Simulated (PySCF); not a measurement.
# C7H10O at 2 levels of theory: results, times and hardware

C7H10O (SMILES OC1=CC2CCC1C2) has 18 atoms, and is taken here as neutral and with spin multiplicity 1. An NMR calculation at the HSE06/pcSseg-1 level (186 basis functions) needed 41 s in PySCF, on 1 thread of an Arm Neoverse V1. Every run below took under a minute.

Neighbour distances: C–O 1.36 Å, C–C 1.33 to 1.55 Å, O–H 0.96 Å, C–H 1.07 to 1.09 Å. NMR calculations, computed with PySCF 2.14.0 (with in-house routines). Settings: pcSseg-1 (186 functions); density fitting. Each one ran with 1 thread of an Arm Neoverse V1.

| Method | Mean C shielding (ppm) | Mean H shielding (ppm) | HOMO–LUMO gap (eV) | Wall time | Notes |
| --- | --- | --- | --- | --- | --- |
| HSE06 | 117.6 | 29.30 | 6.42 | 41 s | continuum solvent, water |
| ωB97X-D | 118.3 | 29.46 | 10.85 | 40 s | continuum solvent, dichloromethane |

No cost ratio is given, since the runs differ in settings.

Each time is the wall time of a single run on a host shared with other jobs, which makes it rough. Results belong to these settings; their convergence is not shown here.
